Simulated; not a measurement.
# What PBEsol and r²SCAN cost for Sr7Zr7BO24

The system is a supercell of composition Sr7Zr7BO24. A run at the r²SCAN level (39 atoms, 1×1×1 shifted k mesh) took 6.3 s, on one NVIDIA GB300 GPU and 8 threads of an Arm Neoverse V2. Every run below took under a minute.

Cell: 39 atoms, edges of 8.260 Å, angles of 90°, 14.45 Å³ per atom. Single point with forces, populations and analysis of states, computed with an electronic-structure code. Settings: plane waves to 500 eV with PAW; a 1×1×1 shifted k mesh; spin-polarised; symmetry off. r²SCAN took 6.3 s on one NVIDIA GB300 GPU and 8 threads of an Arm Neoverse V2. Result: gap 1.15 eV, largest force 0.341 eV/Å, net moment 3.00 μB.

Starting cell: 39 atoms, edges of 8.260 Å, angles of 90°, 14.45 Å³ per atom. Its atoms' positions may differ from those above. Relaxation of the atoms, run with an electronic-structure code. Further output: populations. Settings: plane waves to 420 eV with PAW; a 1×1×1 shifted k mesh; spin-polarised; symmetry off. PBEsol took 29 s on one NVIDIA GB300 GPU and 8 threads of an Arm Neoverse V2. Result: gap 0.64 eV, net moment 3.00 μB.

The r²SCAN run was launched with `dft run in.yaml --threads 8 --pin off --max-ram 118750MiB --runs-dir r --events-out ev --progress --plain --backend cuda --devices 0,`.

Times are wall-clock times, each measured once on a shared host, where other jobs can slow it. Other jobs may have used the GPU too. The times of the program are those of a development build of December 2026. With spin, its times can include a search for a lower state. Gaps lie between the cell's highest filled and lowest empty level on the k mesh. The 1×1×1 mesh is coarse, and a denser one would cost more. Results belong to these settings; their convergence is not shown here.
